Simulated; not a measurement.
# C2H3BO: results and run times by method

C2H3BO has 7 atoms, and is taken here as neutral and with spin multiplicity 3, which need not be its ground state. A run at the B97/def2-TZVP level (142 basis functions) needed 11 s, on 2 threads of an Arm Neoverse V2.

Neighbour distances include: C–O 1.21 Å, C–C 1.46 Å, B–C 1.39 Å, C–H 1.09 to 1.11 Å. Single points with forces, run with an electronic-structure code. Each run used 2 threads of an Arm Neoverse V2.
- wPBEh (def2-TZVPD, 178 functions; restricted open-shell): 13 s; energy −177.77586 hartree, dipole 2.67 D
- B97 (def2-TZVP, 142 functions; unrestricted; density fitting): 11 s; energy −177.91389 hartree, dipole 2.58 D

No ratio is drawn from the two times, since the runs differ in settings.

The B97/def2-TZVP run was launched with `dft run in.yaml --threads 2 --pin off --events-out ev --progress --plain --max-ram 4352MiB`.

Each time is the wall time of a single run on a host shared with other jobs, which makes it rough. The program was a development build of December 2026, and later builds may differ in speed. Unless noted, its times include a search for a lower state from other starts. Results belong to these settings; their convergence is not shown here.
